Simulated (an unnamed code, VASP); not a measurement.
# What r²SCAN cost for BiBr3

The system is a crystal of composition BiBr3. A relaxation of cell and atoms at the r²SCAN+rVV10 level (8 atoms, 4×4×4 k mesh) finished in 35 s in the unnamed code, on 4 threads of an Arm Neoverse V2.

Starting cell: 8 atoms, space group R-3c, edges of 7.566 Å, angles of 54.5°, 33.39 Å³ per atom. Relaxation of cell and atoms, run with the unnamed code. Settings: plane waves to 500 eV with PAW; a 4×4×4 k mesh; no spin polarisation. r²SCAN+rVV10 took 35 s on 4 threads of an Arm Neoverse V2. Result: relaxed volume 33.33 Å³/atom, gap 2.06 eV.

The cell is the same as at the start above. Single point with forces and stress, run with VASP 6.6.1. Settings: plane waves to 500 eV with PAW (Bi_d, Br); a 4×4×4 k mesh; no spin polarisation; PBEsol with 1 MPI rank on an AMD EPYC (Zen 5). Result: gap 1.71 eV, pressure 0.0 GPa.

The r²SCAN+rVV10 run was launched with `dft run input.yaml --threads 4 --pin off --max-ram 4608MiB --backend cpu --events-out ev --progress --plain --runs-dir out`.

Each time is the wall time of a single run on a shared host, where other jobs can slow it. The times of the unnamed code are those of a development build of December 2026. Gaps are read on the k mesh, which can miss the band edges. The results hold for the settings shown, and need not be converged.
